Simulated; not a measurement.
# The cost of calculations on C2H7BrGe

C2H7BrGe (SMILES [GeH3][CH2]CBr) has 11 atoms, and is taken here as neutral and with spin multiplicity 1. A run at the CCSD(T)/def2-TZVPP level (256 basis functions) took 17 s, on one NVIDIA H100 GPU and 2 threads of an AMD EPYC 7R13 (Zen 3). Every run below took under a minute.

Neighbour distances include: C–Br 1.96 Å, Ge–C 1.97 Å, C–C 1.50 Å, Ge–H 1.54 Å. Single points, run with an electronic-structure code.

| Method | Basis | Energy (hartree) | Correlation energy (hartree) | HOMO–LUMO gap (eV) | Dipole (D) | Wall time | Hardware | Notes |
| --- | --- | --- | --- | --- | --- | --- | --- | --- |
| PBE-D4 | def2-TZVPP (256 functions) | −4730.79357 | – | 5.39 | 1.68 | 4.6 s | 2 threads, AMD EPYC 7R13 (Zen 3) | also forces |
| r²SCAN-D4 | def2-TZVPP (256 functions) | −4731.53452 | – | 5.94 | 1.82 | 8.5 s | 2 threads, AMD EPYC 7R13 (Zen 3) | also forces |
| B3LYP-D4 | def2-TZVPP (256 functions) | −4731.70406 | – | 7.10 | 1.74 | 9.5 s | 2 threads, AMD EPYC 7R13 (Zen 3) | also forces |
| PBE0-D4 | def2-TZVPP (256 functions) | −4730.95487 | – | 7.62 | – | 7.0 s | 2 threads, AMD EPYC 7R13 (Zen 3) |  |
| ωB97M-V | def2-TZVPP (256 functions) | −4731.29032 | – | 11.75 | 1.77 | 23 s | 2 threads, AMD EPYC 7R13 (Zen 3) | also forces |
| B2PLYP | def2-TZVPP (256 functions) | −4730.77536 | – | – | – | 12 s | 2 threads, AMD EPYC 7R13 (Zen 3) | 20 frozen orbitals |
| MP2 | def2-QZVPP (502 functions) | −4729.21266 | −1.49893 | – | – | 17 s | 1 × NVIDIA H100 + 2 threads, AMD EPYC 7R13 (Zen 3) | 20 frozen orbitals |
| CCSD(T) | def2-TZVPP (256 functions) | −4728.58547 | −0.96695 | – | – | 17 s | 1 × NVIDIA H100 + 2 threads, AMD EPYC 7R13 (Zen 3) | 20 frozen orbitals |

With matching settings and hardware, r²SCAN-D4/def2-TZVPP took about 1.9 times as long as PBE-D4/def2-TZVPP, and ωB97M-V/def2-TZVPP about 4.9 times. No ratio to PBE-D4/def2-TZVPP is drawn for some of the others, since the runs differ in hardware or settings.

Neighbour distances at the start include: C–Br 1.98 Å, Ge–C 1.99 Å, C–C 1.51 Å, Ge–H 1.55 Å. Geometry optimisation, run with an electronic-structure code. Settings: def2-TZVP (200 functions). PBE0-D4 took 24 s on one NVIDIA H100 GPU and 2 threads of an AMD EPYC 7R13 (Zen 3). Result: energy −4730.95279 hartree, dipole 1.78 D.

The CCSD(T)/def2-TZVPP run was launched with `dft run in.yaml --threads 2 --pin off --events-out ev --progress --plain --max-ram 32768MiB --backend cuda --devices 0, --max-vram 18GiB`.

Each time is the wall time of a single run on a shared host, where other jobs can slow it. Other jobs may have used the GPU too. The program was a development build of December 2026, and later builds may differ in speed. Unless noted, its times include a search for a lower state from other starts. Results belong to these settings; their convergence is not shown here.
